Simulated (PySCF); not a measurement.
# How long does r²SCAN take for CHNNd?

CHNNd has 4 atoms, and is taken here with a charge of +2 and with spin multiplicity 1. A run at the r²SCAN level (64 basis functions) took 2.4 s in PySCF, on 2 threads of an Arm Neoverse V1, building on an earlier run. Every run below took under ten seconds.

Neighbour distances: Nd–N 2.57 Å, C–N 1.15 Å, C–H 1.09 Å. Single points with forces, run with PySCF 2.14.0. Settings: Nd lcecp-0-SVP with ECP50, N def2-SVP, C def2-SVP, H def2-SVP (64 functions); density fitting; 4 f electrons in the core, outside the multiplicity; started from an earlier run. Each one ran with 2 threads of an Arm Neoverse V1.

| Method | Energy (hartree) | HOMO–LUMO gap (eV) | Wall time |
| --- | --- | --- | --- |
| r²SCAN | −120.53974 | 7.74 | 2.4 s |
| HF | −119.73884 | 14.50 | 0.90 s |

No cost ratio is given, because of a start from an earlier run.

The r²SCAN run was launched with `OMP_NUM_THREADS=2 python run.py`.

Each time is the wall time of a single run on a shared host, where other jobs can slow it. Results belong to these settings; their convergence is not shown here.
